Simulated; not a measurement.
# The cost of calculations on SnSiH5F

SnSiH5F (SMILES F[SiH2][SnH3]) has 8 atoms, and is taken here as neutral and with spin multiplicity 1. A run at the CCSD(T)/def2-TZVPP level (193 basis functions) finished in 86 s, on 2 threads of an Arm Neoverse V1. Every run below took under five minutes.

Neighbour distances: Sn–Si 2.57 Å, Si–F 1.61 Å, Sn–H 1.71 Å, Si–H 1.49 Å. Single points, run with an electronic-structure code. Settings: core potential. Each run used 2 threads of an Arm Neoverse V1.

| Method | Basis | Energy (hartree) | Correlation energy (hartree) | HOMO–LUMO gap (eV) | Dipole (D) | Wall time | Notes |
| --- | --- | --- | --- | --- | --- | --- | --- |
| LDA | def2-TZVPP (193 functions) | −604.54989 | – | 5.24 | – | 1.3 s |  |
| revPBE-D4 | def2-TZVPP (193 functions) | −606.69260 | – | 5.41 | – | 2.2 s |  |
| B97M-V | def2-TZVPP (193 functions) | −606.62743 | – | 5.84 | – | 9.5 s |  |
| r²SCAN-D4 | def2-TZVPP (193 functions) | −606.74381 | – | 5.94 | 1.06 | 5.5 s | also forces |
| HSE06-D4 | def2-TZVPP (193 functions) | −606.50617 | – | 6.53 | – | 3.4 s |  |
| LC-ωPBE | def2-TZVPP (193 functions) | −606.62891 | – | 11.94 | – | 2.7 s |  |
| PBE0-D4 | def2-TZVPP (193 functions) | −606.51957 | – | 7.29 | – | 3.0 s |  |
| PBE-QIDH | def2-TZVPP (193 functions) | −606.22434 | – | – | – | 6.0 s | 10 frozen orbitals |
| MP2 | def2-QZVPP (359 functions) | −605.70598 | −0.95899 | – | – | 16 s | 10 frozen orbitals |
| RPA@PBE | def2-TZVPP (193 functions) | −605.81046 | −1.13241 | – | – | 5.5 s | 10 frozen orbitals |
| CCSD(T) | def2-TZVPP (193 functions) | −605.49222 | −0.76130 | – | – | 86 s | 10 frozen orbitals |

At the same numerical settings on the same kind of machine, PBE-QIDH/def2-TZVPP took about 4.6 times as long as LDA/def2-TZVPP, RPA@PBE/def2-TZVPP about 4.2 times and CCSD(T)/def2-TZVPP about 66 times. No ratio to LDA/def2-TZVPP is drawn for r²SCAN-D4/def2-TZVPP or MP2/def2-QZVPP, since the runs differ in settings.

The CCSD(T)/def2-TZVPP run was launched with `dft run in.yaml --threads 2 --pin off --events-out ev --progress --plain --max-ram 4352MiB`.

Times are wall-clock times, each measured once on a host shared with other jobs, which makes it rough. The program was a development build of December 2026, and later builds may differ in speed. Unless noted, its times include a search for a lower state from other starts. The results hold for the settings shown, and need not be converged.
